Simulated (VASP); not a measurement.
# What PBEsol and r²SCAN cost for KSr3

The system is a crystal of composition KSr3. A relaxation of cell and atoms at the r²SCAN level (4 atoms, 8×8×8 k mesh) finished in 32 min in VASP, with 1 MPI rank on an Intel Xeon.

Starting cell: 4 atoms, space group Fm-3m, edges of 6.923 Å, angles of 60°, 58.66 Å³ per atom. Relaxations of cell and atoms, run with VASP 6.6.1. Settings: an 8×8×8 k mesh; no spin polarisation.

| Method | Basis | Relaxed volume (Å³/atom) | Gap (eV) | Wall time | Hardware |
| --- | --- | --- | --- | --- | --- |
| PBEsol | PAW (K_sv, Sr_sv), 500 eV | 55.85 | none | 5.8 min | 1 MPI rank, AMD EPYC (Zen 4) |
| r²SCAN | PAW (K_sv, Sr_sv), 600 eV | 60.23 | none | 32 min | 1 MPI rank, Intel Xeon |

No cost ratio is given, since the runs differ in hardware and settings. The time of r²SCAN includes a first step with PBE, which took 2.5 min.

Each step of the r²SCAN run was launched with `mpirun -np 1 vasp_std > vasp.out`.

Each time is the wall time of a single run on a host shared with other jobs, which makes it rough. Results belong to these settings; their convergence is not shown here.
